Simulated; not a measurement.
# The cost of calculations on C4H7BO3

C4H7BO3 (SMILES COB1OC=CCO1) has 15 atoms, and is taken here as neutral and with spin multiplicity 1. A run at the CCSD(T)/def2-SVP level (147 basis functions) needed 11 s, on 4 threads of an AMD EPYC 9R45 (Zen 5). Every run below took under a minute.

Neighbour distances: C–O 1.36 to 1.42 Å, B–O 1.35 to 1.39 Å, C–C 1.34 to 1.50 Å, C–H 1.09 to 1.11 Å. Single points, run with an electronic-structure code. Each one ran with 4 threads of an AMD EPYC 9R45 (Zen 5).

| Method | Basis | Energy (hartree) | Correlation energy (hartree) | Wall time | Notes |
| --- | --- | --- | --- | --- | --- |
| MP2 | def2-TZVPP (346 functions) | −406.54224 | −1.43412 | 3.3 s | 8 frozen orbitals |
| CCSD(T) | def2-SVP (147 functions) | −405.88038 | −1.24306 | 11 s | 8 frozen orbitals |

No ratio is drawn from the two times, since the runs differ in settings.

Another geometry was used too. Neighbour distances: C–O 1.36 to 1.42 Å, B–O 1.35 to 1.40 Å, C–C 1.32 to 1.50 Å, C–H 1.08 to 1.10 Å. Single point, run with an electronic-structure code. Settings: def2-SVP (147 functions); no search from other starts. r²SCAN-D4 took 0.62 s on 4 threads of an AMD EPYC 9R45 (Zen 5). Result: energy −406.74653 hartree.

The CCSD(T)/def2-SVP run was launched with `dft run input.yaml --threads 4 --pin off --max-ram 7830MiB --events-out events.jsonl --progress --plain --runs-dir runs`.

Times are wall-clock times, each measured once on a host shared with other jobs, which makes it rough. The times of the program are those of a development build of December 2026. Unless noted, its times include a search for a lower state from other starts. The results hold for the settings shown, and need not be converged.
